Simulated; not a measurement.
SiH4TeO at 4 levels of theory: results, times and hardware

SiH4TeO (SMILES [SiH3]O[TeH]) has 7 atoms, and is taken here as neutral and with spin multiplicity 1. A run at the CCSD(T)/def2-TZVP level (142 basis functions) needed 2.4 min, on 1 thread of an AMD EPYC (Zen 3). Every run below took under five minutes.

Neighbour distances at the start: Te–O 2.03 Å, Si–O 1.69 Å, Te–H 1.69 Å, Si–H 1.50 to 1.51 Å. Geometry optimisations, computed with an electronic-structure code. Settings: def2-TZVP (142 functions); core potential.

Method   Energy (hartree)  Correlation energy (hartree)  Dipole (D)  Wall time  Hardware
PBE0-D4  −635.00684        –                             1.24        77 s       1 thread, Arm Neoverse N1
MP2      −634.00460        −0.81754                      –           60 s       1 thread, Arm Neoverse V2

No ratio is drawn from the two times, since the runs differ in hardware.

Another geometry was used too. Neighbour distances: Te–O 2.00 Å, Si–O 1.67 Å, Te–H 1.67 Å, Si–H 1.49 to 1.50 Å. Single point, computed with an electronic-structure code. Settings: def2-TZVP (142 functions); core potential. CCSD(T) (10 frozen orbitals) took 2.4 min on 1 thread of an AMD EPYC (Zen 3). Result: energy −634.03165 hartree, correlation energy −0.84667 hartree.

Another geometry was used too. Neighbour distances: Te–O 1.99 Å, Si–O 1.62 Å, Te–H 1.65 Å, Si–H 1.46 Å. Single point, computed with an electronic-structure code. Settings: def2-SVP (78 functions); no search from other starts; core potential. r²SCAN-D4 took 5.1 s on 1 thread of an AMD EPYC (Zen 3). Result: energy −635.01444 hartree.

The CCSD(T)/def2-TZVP run was launched with:
    dft run input.yaml --threads 1 --pin off --max-ram 2610MiB --events-out events.jsonl --progress --plain --runs-dir runs

Each time is the wall time of a single run on a host shared with other jobs, which makes it rough. The times of the program are those of a development build of December 2026. Unless noted, its times include a search for a lower state from other starts. Results belong to these settings; their convergence is not shown here.
